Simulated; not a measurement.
# Timings for C2H4GeN: BLYP, CCSD(T) and more

C2H4GeN (SMILES [C]#[C][GeH2][NH2]) has 8 atoms, and is taken here as neutral and with spin multiplicity 2. A run at the CCSD(T)/def2-TZVPP level (197 basis functions) took 4.1 min, on 4 threads of an AMD EPYC 7B13 (Zen 3). Every run below took under five minutes.

Neighbour distances include: Ge–N 1.83 Å, Ge–C 1.92 Å, C–C 1.21 Å, Ge–H 1.53 Å. Single points, run with an electronic-structure code. Settings: unrestricted. Each run used 4 threads of an AMD EPYC 7B13 (Zen 3).

| Method | Basis | Energy (hartree) | Correlation energy (hartree) | Dipole (D) | Wall time | Notes |
| --- | --- | --- | --- | --- | --- | --- |
| BLYP-D4 | def2-TZVPP (197 functions) | −2210.27743 | – | – | 4.9 s |  |
| revPBE-D4 | def2-TZVPP (197 functions) | −2210.07347 | – | – | 5.0 s |  |
| B97M-V | def2-TZVPP (197 functions) | −2209.85878 | – | – | 14 s |  |
| r²SCAN-D4 | def2-TZVPP (197 functions) | −2210.16974 | – | 1.35 | 10 s | also forces |
| BHLYP-D4 | def2-TZVPP (197 functions) | −2210.15859 | – | – | 9.5 s |  |
| HSE06-D4 | def2-TZVPP (197 functions) | −2209.82393 | – | – | 6.5 s |  |
| PBE0-D4 | def2-TZVPP (197 functions) | −2209.83099 | – | – | 6.5 s |  |
| B2PLYP | def2-TZVPP (197 functions) | −2209.77437 | – | – | 10 s | 12 frozen orbitals |
| MP2 | def2-QZVPP (380 functions) | −2208.84801 | −1.00099 | – | 1.9 min | 12 frozen orbitals |
| RPA@PBE | def2-TZVPP (197 functions) | −2208.91882 | −1.20947 | – | 9.5 s | 12 frozen orbitals |
| CCSD(T) | def2-TZVPP (197 functions) | −2208.58436 | −0.78491 | – | 4.1 min | 12 frozen orbitals |

No ratio to BLYP-D4/def2-TZVPP is drawn for the higher levels, because of different settings or searches for a lower state. ⟨S²⟩ of the unrestricted determinant reaches 1.15, against 0.75 for a pure spin state.

The CCSD(T)/def2-TZVPP run was launched with `dft run in.yaml --threads 4 --pin off --events-out ev --progress --plain --max-ram 10444MiB`.

Each time is the wall time of a single run on a host shared with other jobs, which makes it rough. The program was a development build of December 2026, and later builds may differ in speed. Unless noted, its times include a search for a lower state from other starts. The results hold for the settings shown, and need not be converged.
